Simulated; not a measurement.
# The cost of calculations on ScAl3N4

The system is a periodic cell of composition ScAl3N4. A relaxation of cell and atoms at the r²SCAN level (16 atoms, 4×4×4 k mesh) finished in 51 s, on 8 threads of an AMD EPYC 7R43 (Zen 3). Every run below took under a minute.

Starting cell: 16 atoms, space group P-1, edges of 5.580, 6.000 and 6.443 Å, angles of 105.6°, 90° and 117.7°, 11.37 Å³ per atom. Relaxations of cell and atoms, computed with an electronic-structure code. Settings: a 4×4×4 k mesh; no spin polarisation.

| Method | Basis | Relaxed volume (Å³/atom) | Gap (eV) | Wall time | Hardware |
| --- | --- | --- | --- | --- | --- |
| PBE | PAW (an earlier set), 420 eV | 10.83 | 2.12 | 16 s | 8 threads, Intel Xeon 6975P-C (Granite Rapids) |
| PBEsol | PAW (an earlier set), 420 eV | 10.60 | 2.09 | 16 s | 8 threads, Intel Xeon 6975P-C (Granite Rapids) |
| r²SCAN | PAW (an earlier set), 500 eV | 10.61 | 2.51 | 51 s | 8 threads, AMD EPYC 7R43 (Zen 3) |

No ratio to PBE is drawn for r²SCAN, since the runs differ in hardware and settings.

The r²SCAN run was launched with `dft run input.yaml --threads 8 --pin off --max-ram 24576MiB --backend cpu --events-out ev --progress --plain --runs-dir out`.

Times are wall-clock times, each measured once on a host shared with other jobs, which makes it rough. The program was a development build of December 2026, and later builds may differ in speed. Gaps are read on the k mesh, which can miss the band edges. The results hold for the settings shown, and need not be converged.
